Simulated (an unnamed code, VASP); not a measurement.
# How long does HSE06 take for LuBr3?

The system is a crystal of composition LuBr3. A run at the HSE06 level (8 atoms, 3×3×4 k mesh) took 2.2 min in the unnamed code, on 4 threads of an Arm Neoverse V2.

Cell: 8 atoms, space group P6_3/mmc, edges of 9.631, 9.631 and 3.641 Å, angles of 90°, 90° and 120°, 36.57 Å³ per atom. Single points with forces, stress and bands on a path, computed with the unnamed code. Settings: no spin polarisation. Hardware for each run: 4 threads of an Arm Neoverse V2.

| Method | Basis | k mesh | Gap (eV) | Pressure (GPa) | Largest force (eV/Å) | Wall time | Notes |
| --- | --- | --- | --- | --- | --- | --- | --- |
| PBE | PAW, 420 eV | 6×6×8 | 2.70 | 1.4 | 0.113 | 20 s | also fields on a grid |
| r²SCAN | PAW, 500 eV | 6×6×8 | 3.14 | 0.6 | 0.005 | 20 s |  |
| HSE06 | PAW, 420 eV | 3×3×4 | 3.87 | 1.0 | 0.013 | 2.2 min |  |
| PBE0 | PAW, 420 eV | 3×3×4 | 4.60 | 1.0 | 0.015 | 2.2 min |  |

No ratio to PBE is drawn for r²SCAN, HSE06 or PBE0, since the runs differ in settings.

Starting cell: 8 atoms, space group P6_3/mmc, edges of 10.141, 10.141 and 3.633 Å, angles of 90°, 90° and 120°, 40.44 Å³ per atom. Relaxations of cell and atoms, computed with VASP 6.6.1. Settings: a 3×3×6 k mesh; no spin polarisation.

| Method | Basis | Relaxed volume (Å³/atom) | Gap (eV) |
| --- | --- | --- | --- |
| LDA | PAW (Br, Lu), 600 eV | 34.04 | 2.26 |
| r²SCAN | PAW (Br, Lu), 660 eV | 40.98 | 3.45 |

The HSE06 run was launched with `dft run input.yaml --threads 4 --pin off --max-ram 5529MiB --backend cpu --events-out ev --progress --plain --runs-dir out`.

Each time is the wall time of a single run on a shared host, where other jobs can slow it. The unnamed code was a development build of December 2026, and later builds may differ in speed. Gaps are read on the k mesh, which can miss the band edges. The results hold for the settings shown, and need not be converged.
